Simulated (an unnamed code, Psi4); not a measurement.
C2H4O2 at 20 levels of theory: results, times and hardware

C2H4O2 (SMILES O=CCO) has 8 atoms, and is taken here as neutral and with spin multiplicity 1. A run at the CCSD(T)/def2-TZVPP level (180 basis functions) needed 51 s in the unnamed code, on 2 threads of an Arm Neoverse V2.

Neighbour distances: C–O 1.20 to 1.39 Å, C–C 1.50 Å, O–H 0.97 Å, C–H 1.10 to 1.11 Å. Single points, run with the unnamed code. Hardware for each run: 2 threads of an Arm Neoverse V2.

Method      Basis                       Energy (hartree)  Correlation energy (hartree)  HOMO–LUMO gap (eV)  Dipole (D)  Wall time  Notes
LDA         def2-TZVPP (180 functions)  −227.34198        –                             4.16                –           0.90 s
BLYP-D4     def2-TZVPP (180 functions)  −229.09730        –                             4.31                –           1.6 s
B97M-V      def2-TZVPP (180 functions)  −229.09667        –                             5.10                –           7.5 s
r²SCAN-D4   def2-TZVPP (180 functions)  −229.02200        –                             4.81                2.31        3.8 s      also forces
HSE06-D4    def2-TZVPP (180 functions)  −228.87984        –                             6.26                –           2.1 s
PBE0-D4     def2-TZVPP (180 functions)  −228.89123        –                             7.06                –           1.9 s
r²SCANh-D4  def2-TZVPP (180 functions)  −229.00811        –                             5.86                –           3.5 s
B2PLYP      def2-TZVPP (180 functions)  −228.97616        –                             –                   –           3.6 s      4 frozen orbitals
MP2         def2-QZVPP (348 functions)  −228.73513        −0.85653                      –                   –           15 s       4 frozen orbitals
RPA@PBE     def2-TZVPP (180 functions)  −229.07083        −1.25023                      –                   –           3.7 s      4 frozen orbitals
CCSD(T)     def2-TZVPP (180 functions)  −228.71603        −0.84815                      –                   –           51 s       4 frozen orbitals

On like hardware and at like settings, B2PLYP/def2-TZVPP took about 2.3 times as long as BLYP-D4/def2-TZVPP, RPA@PBE/def2-TZVPP about 2.4 times and CCSD(T)/def2-TZVPP about 33 times. No ratio to BLYP-D4/def2-TZVPP is drawn for r²SCAN-D4/def2-TZVPP or MP2/def2-QZVPP, since the runs differ in settings.

Neighbour distances: C–O 1.20 to 1.39 Å, C–C 1.50 Å, O–H 0.97 Å, C–H 1.10 to 1.11 Å. Single points, computed with Psi4 1.11. Settings: def2-SVPD (118 functions).

Method  Energy (hartree)  Correlation energy (hartree)  HOMO–LUMO gap (eV)  Dipole (D)  Hardware                                               Notes
PBE     −228.63741        –                             4.24                2.39        1 thread, Intel Xeon Platinum 8375C (Ice Lake)
r²SCAN  −228.76614        –                             4.80                2.47        1 thread, Intel Xeon Platinum 8259CL (Cascade Lake)    also forces
HF      −227.61141        –                             14.82               2.92        1 thread, AMD EPYC 9R45 (Zen 5)                        also forces
B3LYP   −228.89555        –                             6.51                2.56        1 thread, Intel Xeon Platinum 8259CL (Cascade Lake)    also forces
B2PLYP  −228.68302        –                             –                   –           1 thread, Intel Xeon Platinum 8488C (Sapphire Rapids)  4 frozen orbitals; density fitting for correlation
MP2     −228.27621        −0.66480                      –                   –           1 thread, AMD EPYC 9R45 (Zen 5)                        4 frozen orbitals
MP3     −228.29185        −0.68044                      –                   –           1 thread, Intel Xeon at 2.7 GHz                        4 frozen orbitals
CCSD    −228.30252        −0.69111                      –                   –           1 thread, AMD EPYC 9R45 (Zen 5)                        4 frozen orbitals

MP2 gives 96 % of the correlation energy of CCSD.

The geometry is the same as just above. Single points, run with the unnamed code.

Method  Basis                      Energy (hartree)  Correlation energy (hartree)  HOMO–LUMO gap (eV)  Wall time  Hardware                   Notes
PBE     def2-SVPD (118 functions)  −228.63741        –                             4.24                9.6 s      1 thread, Arm Neoverse V1
CCSDTQ  ANO-RCC-MB (24 functions)  −227.86330        −0.22884                      –                   54 s       1 thread, Arm Neoverse V2  4 frozen orbitals; scalar-relativistic

No ratio is drawn from the two times, since the runs differ in hardware and settings.

Neighbour distances at the start: C–O 1.22 to 1.39 Å, C–C 1.51 Å, O–H 0.99 Å, C–H 1.12 to 1.13 Å. Geometry optimisations, computed with the unnamed code.

Method     Basis                       Energy (hartree)  Dipole (D)  Wall time  Hardware                                        Notes
PBE-D4     def2-SVP (76 functions)     −228.61679        2.14        3.4 s      2 threads, Intel Xeon 6975P-C (Granite Rapids)
r²SCAN-D4  def2-TZVPP (180 functions)  −229.02209        2.36        16 s       4 threads, Arm Neoverse V1
B3LYP-D4   def2-TZVPP (180 functions)  −229.15403        2.39        13 s       4 threads, Arm Neoverse V1
B2PLYP     def2-TZVPP (180 functions)  −228.97640        –           42 s       4 threads, Arm Neoverse V2                      4 frozen orbitals

No ratio to PBE-D4/def2-SVP is drawn for r²SCAN-D4/def2-TZVPP, B3LYP-D4/def2-TZVPP or B2PLYP/def2-TZVPP, since the runs differ in hardware and settings.

The CCSD(T)/def2-TZVPP run was launched with:
    dft run in.yaml --threads 2 --pin off --events-out ev --progress --plain --max-ram 4352MiB

Times are wall-clock times, each measured once on a host shared with other jobs, which makes it rough. The unnamed code was a development build of December 2026, and later builds may differ in speed. Unless noted, its times include a search for a lower state from other starts. The results hold for the settings shown, and need not be converged.
